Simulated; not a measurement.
# C5H7N2O2 at 2 levels of theory: results, times and hardware

C5H7N2O2 (SMILES C[n+]1c[nH]c(OC=O)c1) has 16 atoms, and is taken here with a charge of +1 and with spin multiplicity 1. A run at the r²SCAN-D4/def2-SVP level (161 basis functions) needed 1.9 s, on 4 threads of an Arm Neoverse V2.

Neighbour distances include: C–O 1.18 to 1.37 Å, C–N 1.32 to 1.44 Å, C–C 1.37 Å, N–H 1.01 Å. Single points, run with an electronic-structure code. Each run used 4 threads of an Arm Neoverse V2.

| Method | Basis | Energy (hartree) | Wall time | Notes |
| --- | --- | --- | --- | --- |
| r²SCAN-D4 | def2-SVP (161 functions) | −453.88298 | 1.9 s | no search from other starts |
| HF | STO-3G (52 functions) | −446.09775 | 0.20 s |  |

No cost ratio is given, since the runs differ in settings.

The r²SCAN-D4/def2-SVP run was launched with `dft run input.yaml --threads 4 --pin off --max-ram 7830MiB --events-out events.jsonl --progress --plain --runs-dir runs`.

Times are wall-clock times, each measured once on a shared host, where other jobs can slow it. The program was a development build of December 2026, and later builds may differ in speed. Unless noted, its times include a search for a lower state from other starts. Results belong to these settings; their convergence is not shown here.
